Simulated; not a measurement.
# The cost of calculations on Si2H2ClF

Si2H2ClF (SMILES F[SiH2][Si]Cl) has 6 atoms, and is taken here as neutral and with spin multiplicity 3, which need not be its ground state. A run at the PBE0/def2-TZVPD level (190 basis functions) needed 27 s, on 1 thread of an Intel Xeon at 2.5 GHz (Skylake/Cascade Lake). Every run below took under a minute.

Neighbour distances: Si–Cl 2.07 Å, Si–Si 2.27 Å, Si–F 1.62 Å, Si–H 1.46 Å. Single points, run with an electronic-structure code. Settings: unrestricted. Each run used 1 thread of an Intel Xeon at 2.5 GHz (Skylake/Cascade Lake).
- r²SCAN-D4 (def2-SVP, 78 functions; no search from other starts): 8.8 s; energy −1139.71087 hartree
- HF (STO-3G, 34 functions): 1.8 s; energy −1124.98250 hartree

No cost ratio is given, since the runs differ in settings.

Another geometry was used too. Neighbour distances: Si–Cl 2.11 Å, Si–Si 2.41 Å, Si–F 1.64 Å, Si–H 1.49 Å. Single point, run with an electronic-structure code. Settings: def2-TZVPD (190 functions); unrestricted. PBE0 took 27 s on 1 thread of an Intel Xeon at 2.5 GHz (Skylake/Cascade Lake). Result: energy −1139.83413 hartree.

The PBE0/def2-TZVPD run was launched with `dft run input.yaml --threads 1 --pin off --max-ram 2610MiB --events-out events.jsonl --progress --plain --runs-dir runs`.

Each time is the wall time of a single run on a host shared with other jobs, which makes it rough. The times of the program are those of a development build of December 2026. Unless noted, its times include a search for a lower state from other starts. The results hold for the settings shown, and need not be converged.
